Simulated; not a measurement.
# The cost of calculations on NaGePNH5

NaGePNH5 has 9 atoms, and is taken here as neutral and with spin multiplicity 1. A run at the r²SCAN-D4/def2-SVP level (104 basis functions) needed 4.2 s, on 2 threads of an Intel Xeon at 2.5 GHz (Skylake/Cascade Lake). Every run below took under ten seconds.

Neighbour distances include: Ge–P 2.37 Å, Na–Ge 2.94 Å, Ge–N 1.89 Å, Na–N 2.58 Å. Single points, computed with an electronic-structure code. Each one ran with 2 threads of an Intel Xeon at 2.5 GHz (Skylake/Cascade Lake).
- r²SCAN-D4 (def2-SVP, 104 functions; no search from other starts): 4.2 s; energy −2637.82166 hartree
- HF (STO-3G, 46 functions): 0.74 s; energy −2605.08603 hartree

No cost ratio is given, since the runs differ in settings.

The r²SCAN-D4/def2-SVP run was launched with `dft run input.yaml --threads 2 --pin off --max-ram 4350MiB --events-out events.jsonl --progress --plain --runs-dir runs`.

Each time is the wall time of a single run on a host shared with other jobs, which makes it rough. The times of the program are those of a development build of December 2026. Unless noted, its times include a search for a lower state from other starts. The results hold for the settings shown, and need not be converged.
